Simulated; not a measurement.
# CH3BGa: results and run times by method

CH3BGa has 6 atoms, and is taken here as neutral and with spin multiplicity 2. A run at the CCSD(T)/def2-SVP level (75 basis functions) needed 21 s, on 1 thread of an Arm Neoverse N1. Every run below took under a minute.

Neighbour distances include: Ga–C 1.97 Å, Ga–B 2.53 Å, B–C 1.37 Å, Ga–H 1.60 Å. Single points, run with an electronic-structure code. Settings: unrestricted. Hardware for each run: 1 thread of an Arm Neoverse N1.
- MP2 (def2-TZVPP, 152 functions; 11 frozen orbitals): 14 s; energy −1987.95095 hartree, correlation energy −0.46606 hartree
- CCSD(T) (def2-SVP, 75 functions; 11 frozen orbitals): 21 s; energy −1987.60780 hartree, correlation energy −0.44443 hartree

No ratio is drawn from the two times, since the runs differ in settings.

The CCSD(T)/def2-SVP run was launched with `dft run input.yaml --threads 1 --pin off --max-ram 2610MiB --events-out events.jsonl --progress --plain --runs-dir runs`.

Times are wall-clock times, each measured once on a host shared with other jobs, which makes it rough. The times of the program are those of a development build of December 2026. Unless noted, its times include a search for a lower state from other starts. Results belong to these settings; their convergence is not shown here.
